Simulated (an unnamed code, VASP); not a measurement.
# Ca3As4Te at 2 levels of theory: results, times and hardware

The system is a crystal of composition Ca3As4Te. A relaxation of cell and atoms at the r²SCAN+rVV10 level (8 atoms, 6×6×4 k mesh) took 4.2 h in VASP, with 1 MPI rank on an AMD EPYC (Zen 5).

Starting cell: 8 atoms, space group C2/m, edges of 7.623, 7.623 and 7.478 Å, angles of 103.6°, 103.6° and 28.3°, 25.01 Å³ per atom. Relaxation of cell and atoms, run with VASP 6.6.1. Settings: plane waves to 550 eV with PAW (As, Ca_sv, Te); a 6×6×4 k mesh; no spin polarisation. r²SCAN+rVV10 took 4.2 h with 1 MPI rank on an AMD EPYC (Zen 5). Result: relaxed volume 25.62 Å³/atom, no gap.

The time of r²SCAN+rVV10 includes a first relaxation with PBE, which took 53 min.

Starting cell: 8 atoms, space group C2/m, edges of 7.564, 7.564 and 7.597 Å, angles of 99.4°, 99.4° and 33.7°, 29.72 Å³ per atom. Relaxation of cell and atoms, computed with the unnamed code. Settings: plane waves to 420 eV with PAW; a 6×6×4 k mesh; no spin polarisation; PBEsol. Result: relaxed volume 25.01 Å³/atom, no gap.

Each step of the r²SCAN+rVV10 run was launched with `mpirun -np 1 vasp_std > vasp.out`.

Times are wall-clock times, each measured once on a shared host, where other jobs can slow it. Results belong to these settings; their convergence is not shown here.
